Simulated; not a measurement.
# Li6MgBr8 at 3 levels of theory: results, times and hardware

The system is a crystal of composition Li6MgBr8. A run at the r²SCAN level (15 atoms, 5×5×5 k mesh) needed 25 s, on 1 thread of an Intel Xeon Platinum 8488C (Sapphire Rapids). Every run below took under a minute.

Cell: 15 atoms, space group Fm-3m, edges of 7.720 Å, angles of 60°, 21.69 Å³ per atom. Single points with forces, stress, populations and field gradients, run with an electronic-structure code. Settings: a 5×5×5 k mesh; no spin polarisation. Hardware for each run: 1 thread of an Intel Xeon Platinum 8488C (Sapphire Rapids).

| Method | Basis | Gap (eV) | Pressure (GPa) | Largest force (eV/Å) | Wall time | Notes |
| --- | --- | --- | --- | --- | --- | --- |
| LDA | PAW, 420 eV | 4.46 | −2.1 | 0.105 | 12 s |  |
| PBE | PAW, 420 eV | 4.77 | 1.0 | 0.025 | 13 s |  |
| r²SCAN | PAW, 500 eV | 5.59 | 0.4 | 0.020 | 25 s | also fields on a grid |

No ratio to PBE is drawn for r²SCAN, since the runs differ in settings.

The r²SCAN run was launched with `dft run input.yaml --threads 1 --pin off --max-ram 2560MiB --backend cpu --events-out ev --progress --plain --runs-dir out`.

Times are wall-clock times, each measured once on a host shared with other jobs, which makes it rough. The program was a development build of December 2026, and later builds may differ in speed. Gaps are read on the k mesh, which can miss the band edges. The results hold for the settings shown, and need not be converged.
